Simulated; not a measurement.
# C3H5FGe: results and run times by method

C3H5FGe (SMILES FCC#[C][GeH3]) has 10 atoms, and is taken here as neutral and with spin multiplicity 1. A run at the CCSD(T)/def2-SVP level (113 basis functions) needed 36 s, on 2 threads of an Intel Xeon at 2.5 GHz (Skylake/Cascade Lake).

Neighbour distances include: Ge–C 1.90 Å, C–F 1.38 Å, C–C 1.22 to 1.46 Å, Ge–H 1.53 Å. Single points, computed with an electronic-structure code. Each run used 2 threads of an Intel Xeon at 2.5 GHz (Skylake/Cascade Lake).
- MP2 (def2-TZVPP, 242 functions; 13 frozen orbitals): 20 s; energy −2292.31121 hartree, correlation energy −0.97628 hartree
- CCSD(T) (def2-SVP, 113 functions; 13 frozen orbitals): 36 s; energy −2291.67458 hartree, correlation energy −0.86006 hartree

No ratio is drawn from the two times, since the runs differ in settings.

Another geometry was used too. Neighbour distances include: Ge–C 1.89 Å, C–F 1.38 Å, C–C 1.21 to 1.45 Å, Ge–H 1.49 Å. Single point, computed with an electronic-structure code. Settings: def2-SVP (113 functions); no search from other starts. r²SCAN-D4 took 5.4 s on 2 threads of an Intel Xeon at 2.5 GHz (Skylake/Cascade Lake). Result: energy −2293.53760 hartree, HOMO–LUMO gap 6.04 eV.

The CCSD(T)/def2-SVP run was launched with `dft run input.yaml --threads 2 --pin off --max-ram 5220MiB --events-out events.jsonl --progress --plain --runs-dir runs`.

Each time is the wall time of a single run on a host shared with other jobs, which makes it rough. The program was a development build of December 2026, and later builds may differ in speed. Unless noted, its times include a search for a lower state from other starts. Results belong to these settings; their convergence is not shown here.
